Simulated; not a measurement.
Timings for Al2H5S: PBE, CCSD(T) and more

Al2H5S has 8 atoms, and is taken here with a charge of +1 and with spin multiplicity 1. A run at the CCSD(T)/def2-TZVPP level (196 basis functions) needed 13 s, on 2 threads of an Intel Xeon 6975P-C (Granite Rapids). Every run below took under a minute.

Neighbour distances: Al–S 2.15 to 2.17 Å, Al–Al 2.63 Å, Al–H 1.55 to 1.76 Å, H–H 0.76 Å. No bond of normal length joins Al2H3S and H2, which come within 2.14 Å. Single points, run with an electronic-structure code. Settings: def2-TZVPP (196 functions). Each one ran with 2 threads of an Intel Xeon 6975P-C (Granite Rapids).

Method     Energy (hartree)  Correlation energy (hartree)  HOMO–LUMO gap (eV)  Wall time  Notes
PBE-D4     −885.40633        –                             –                   1.5 s
r²SCAN-D4  −885.77727        –                             –                   2.5 s
B3LYP-D4   −885.93404        –                             –                   1.8 s
PBE0-D4    −885.48923        –                             6.55                2.0 s
ωB97M-V    −885.78733        –                             –                   4.8 s
CCSD(T)    −884.50777        −0.40574                      –                   13 s       15 frozen orbitals

With matching settings and hardware, r²SCAN-D4 took about 1.6 times as long as PBE-D4, ωB97M-V about 3.2 times and CCSD(T) about 8.3 times.

The CCSD(T) run was launched with:
    dft run in.yaml --threads 2 --pin off --events-out ev --progress --plain --max-ram 4352MiB

Each time is the wall time of a single run on a host shared with other jobs, which makes it rough. The program was a development build of December 2026, and later builds may differ in speed. Unless noted, its times include a search for a lower state from other starts. The results hold for the settings shown, and need not be converged.
